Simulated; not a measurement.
C4H3F7: results and run times by method

C4H3F7 has 14 atoms, and is taken here with a charge of +1 and with spin multiplicity 2. A run at the CCSD(T)/def2-TZVPP level (383 basis functions) needed 4.6 min, on one NVIDIA H100 GPU and 4 threads of an AMD EPYC 7R13 (Zen 3).

Neighbour distances: C–F 1.32 to 1.37 Å, C–C 1.52 to 1.54 Å, C–H 1.09 Å. Single points, run with an electronic-structure code. Settings: unrestricted. Each run used one NVIDIA H100 GPU and 4 threads of an AMD EPYC 7R13 (Zen 3).

Method     Basis                       Energy (hartree)  Correlation energy (hartree)  Wall time  Notes
PBE-D4     def2-TZVPP (383 functions)  −852.24699        –                             13 s
r²SCAN-D4  def2-TZVPP (383 functions)  −852.70910        –                             7.5 s
B3LYP-D4   def2-TZVPP (383 functions)  −853.06376        –                             5.5 s
PBE0-D4    def2-TZVPP (383 functions)  −852.22200        –                             5.5 s
ωB97M-V    def2-TZVPP (383 functions)  −852.83250        –                             9.5 s
B2PLYP     def2-TZVPP (383 functions)  −852.54374        –                             13 s       11 frozen orbitals
MP2        def2-QZVPP (717 functions)  −851.80236        −2.59367                      16 s       11 frozen orbitals
CCSD(T)    def2-TZVPP (383 functions)  −851.66123        −2.48897                      4.6 min    11 frozen orbitals

No ratio to PBE-D4/def2-TZVPP is drawn for the higher levels, because of different settings or searches for a lower state.

The CCSD(T)/def2-TZVPP run was launched with:
    dft run in.yaml --threads 4 --pin off --events-out ev --progress --plain --max-ram 41984MiB --backend cuda --devices 0, --max-vram 37GiB

Times are wall-clock times, each measured once on a shared host, where other jobs can slow it. Other jobs may have used the GPU too. The times of the program are those of a development build of December 2026. Unless noted, its times include a search for a lower state from other starts. The results hold for the settings shown, and need not be converged.
